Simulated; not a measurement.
C5H5BF3N at 3 levels of theory: results, times and hardware

C5H5BF3N (SMILES Bn1ccc(C(F)(F)F)c1) has 15 atoms, and is taken here as neutral and with spin multiplicity 1. A run at the CCSD(T)/def2-SVP level (165 basis functions) took 4.4 min, on 2 threads of an Intel Xeon at 2.5 GHz (Skylake/Cascade Lake). Every run below took under five minutes.

Neighbour distances include: C–F 1.34 to 1.35 Å, C–N 1.39 to 1.40 Å, C–C 1.36 to 1.49 Å, B–N 1.42 Å. Single points, computed with an electronic-structure code. Each run used 2 threads of an Intel Xeon at 2.5 GHz (Skylake/Cascade Lake).

Method   Basis                       Energy (hartree)  Correlation energy (hartree)  Wall time  Notes
MP2      def2-TZVPP (380 functions)  −571.78172        −1.82337                      66 s       10 frozen orbitals
CCSD(T)  def2-SVP (165 functions)    −570.81929        −1.53313                      4.4 min    10 frozen orbitals

No ratio is drawn from the two times, since the runs differ in settings.

Another geometry was used too. Neighbour distances include: C–F 1.34 to 1.35 Å, C–N 1.37 to 1.38 Å, C–C 1.36 to 1.48 Å, B–N 1.42 Å. Single point, computed with an electronic-structure code. Settings: def2-SVP (165 functions); no search from other starts. r²SCAN-D4 took 7.2 s on 2 threads of an Intel Xeon at 2.5 GHz (Skylake/Cascade Lake). Result: energy −571.97992 hartree, HOMO–LUMO gap 3.84 eV.

The CCSD(T)/def2-SVP run was launched with:
    dft run input.yaml --threads 2 --pin off --max-ram 5220MiB --events-out events.jsonl --progress --plain --runs-dir runs

Each time is the wall time of a single run on a host shared with other jobs, which makes it rough. The program was a development build of December 2026, and later builds may differ in speed. Unless noted, its times include a search for a lower state from other starts. The results hold for the settings shown, and need not be converged.
